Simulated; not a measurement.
# What PBE and CCSD(T) cost for Sn2Se2

Sn2Se2 has 4 atoms, and is taken here as neutral and with spin multiplicity 1. A run at the CCSD(T)/def2-SVP level (116 basis functions) needed 16 s, on 4 threads of an Arm Neoverse V1, building on an earlier run. Every run below took under a minute.

Neighbour distances: Sn–Sn 3.41 Å, Sn–Se 2.63 Å. Single points, run with an electronic-structure code. Settings: no search from other starts; core potential; started from an earlier run. Each one ran with 4 threads of an Arm Neoverse V1.

| Method | Basis | Energy (hartree) | Correlation energy (hartree) | HOMO–LUMO gap (eV) | Dipole (D) | Wall time | Notes |
| --- | --- | --- | --- | --- | --- | --- | --- |
| PBE-D4 | def2-TZVP (196 functions) | −5231.18518 | – | 2.04 | – | 2.3 s |  |
| r²SCAN-D4 | def2-TZVP (196 functions) | −5232.02986 | – | 2.29 | – | 6.0 s |  |
| BHLYP-D4 | def2-TZVP (196 functions) | −5231.73480 | – | 4.91 | – | 5.5 s |  |
| LC-ωPBE | def2-TZVP (196 functions) | −5231.24880 | – | 7.54 | – | 3.5 s |  |
| PBE0-D4 | def2-TZVP (196 functions) | −5231.34145 | – | 3.51 | 0.87 | 7.0 s | also forces |
| MP2 | def2-TZVP (196 functions) | −5227.69782 | −1.13922 | – | – | 5.5 s | 26 frozen orbitals |
| RPA@PBE | def2-TZVP (196 functions) | −5228.07989 | −1.59664 | – | – | 7.0 s | 26 frozen orbitals |
| CCSD(T) | def2-SVP (116 functions) | −5226.62710 | −0.67971 | – | – | 16 s | 26 frozen orbitals |

No ratio to PBE-D4/def2-TZVP is drawn for the higher levels, because of different settings or a start from an earlier run.

The CCSD(T)/def2-SVP run was launched with `dft run in.yaml --threads 4 --pin off --events-out ev --progress --plain --max-ram 4787MiB`.

Times are wall-clock times, each measured once on a host shared with other jobs, which makes it rough. The times of the program are those of a development build of December 2026. The results hold for the settings shown, and need not be converged.
